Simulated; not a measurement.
# C3H9OSi at 2 levels of theory: results, times and hardware

C3H9OSi (SMILES CC(C)[SiH2][O]) has 14 atoms, and is taken here as neutral and with spin multiplicity 2. A run at the r²SCAN-D4/def2-SVP level (119 basis functions) needed 4.5 s, on 2 threads of an Arm Neoverse V1. Every run below took under ten seconds.

Neighbour distances include: Si–O 1.52 Å, Si–C 2.12 Å, C–C 1.49 Å, Si–H 1.47 Å. Single points, run with an electronic-structure code. Settings: unrestricted. Each one ran with 2 threads of an Arm Neoverse V1.
- r²SCAN-D4 (def2-SVP, 119 functions; no search from other starts): 4.5 s; energy −484.02060 hartree
- HF (STO-3G, 38 functions): 0.54 s; energy −476.84051 hartree

No ratio is drawn from the two times, since the runs differ in settings.

The r²SCAN-D4/def2-SVP run was launched with `dft run input.yaml --threads 2 --pin off --max-ram 4350MiB --events-out events.jsonl --progress --plain --runs-dir runs`.

Times are wall-clock times, each measured once on a host shared with other jobs, which makes it rough. The times of the program are those of a development build of December 2026. Unless noted, its times include a search for a lower state from other starts. Results belong to these settings; their convergence is not shown here.
